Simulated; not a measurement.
MnIr: results and run times by method

The system is a crystal of composition MnIr. A relaxation of cell and atoms at the r²SCAN level (2 atoms, 6×6×6 k mesh) needed 24 s, on 1 thread of an Arm Neoverse V2. Every run below took under a minute.

Starting cell: 2 atoms, space group F-43m, edges of 3.378 Å, angles of 60°, 13.63 Å³ per atom. Relaxations of cell and atoms, run with an electronic-structure code. Settings: a 6×6×6 k mesh; no spin polarisation.

Method  Basis        Relaxed volume (Å³/atom)  Gap (eV)  Wall time  Hardware
PBE     PAW, 420 eV  18.29                     none      16 s       1 thread, Intel Xeon Platinum 8259CL (Cascade Lake)
r²SCAN  PAW, 500 eV  17.84                     none      24 s       1 thread, Arm Neoverse V2

No cost ratio is given, since the runs differ in hardware and settings.

The r²SCAN run was launched with:
    dft run input.yaml --threads 1 --pin off --max-ram 3072MiB --backend cpu --events-out ev --progress --plain --runs-dir out

Each time is the wall time of a single run on a shared host, where other jobs can slow it. The times of the program are those of a development build of December 2026. The results hold for the settings shown, and need not be converged.
